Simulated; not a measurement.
# Timings for C2H3ClF2Zn: HF and r²SCAN

C2H3ClF2Zn has 9 atoms, and is taken here as neutral and with spin multiplicity 1. A run at the r²SCAN-D4/def2-SVP level (120 basis functions) finished in 3.9 s, on 2 threads of an AMD EPYC 7R43 (Zen 3). Every run below took under ten seconds.

Neighbour distances include: Zn–Cl 2.59 Å, Zn–F 1.73 Å, Zn–C 2.03 Å, C–Cl 1.78 Å. Single points, run with an electronic-structure code. Hardware for each run: 2 threads of an AMD EPYC 7R43 (Zen 3).

| Method | Basis | Energy (hartree) | HOMO–LUMO gap (eV) | Wall time | Notes |
| --- | --- | --- | --- | --- | --- |
| r²SCAN-D4 | def2-SVP (120 functions) | −2516.50681 | 4.56 | 3.9 s | no search from other starts |
| HF | STO-3G (50 functions) | −2484.48223 | – | 3.3 s |  |

No ratio is drawn from the two times, since the runs differ in settings.

The r²SCAN-D4/def2-SVP run was launched with `dft run input.yaml --threads 2 --pin off --max-ram 4350MiB --events-out events.jsonl --progress --plain --runs-dir runs`.

Each time is the wall time of a single run on a shared host, where other jobs can slow it. The times of the program are those of a development build of December 2026. Unless noted, its times include a search for a lower state from other starts. Results belong to these settings; their convergence is not shown here.
